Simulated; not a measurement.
# ScPd2Zn: results and run times by method

The system is a crystal of composition ScPd2Zn. A relaxation of cell and atoms at the r²SCAN level (4 atoms, 12×12×12 k mesh) needed 1.7 min, on 1 thread of an Arm Neoverse V1. Every run below took under five minutes.

Starting cell: 4 atoms, space group Fm-3m, edges of 4.476 Å, angles of 60°, 15.86 Å³ per atom. Relaxations of cell and atoms, computed with an electronic-structure code. Settings: a 12×12×12 k mesh; no spin polarisation.
- PBE (plane waves to 420 eV with PAW): 14 s on 1 thread of an AMD EPYC 9R45 (Zen 5); relaxed volume 16.21 Å³/atom, no gap
- r²SCAN (plane waves to 500 eV with PAW): 1.7 min on 1 thread of an Arm Neoverse V1; relaxed volume 15.76 Å³/atom, no gap

No cost ratio is given, since the runs differ in hardware and settings.

The r²SCAN run was launched with `dft run input.yaml --threads 1 --pin off --max-ram 2560MiB --backend cpu --events-out ev --progress --plain --runs-dir out`.

Times are wall-clock times, each measured once on a shared host, where other jobs can slow it. The times of the program are those of a development build of December 2026. The results hold for the settings shown, and need not be converged.
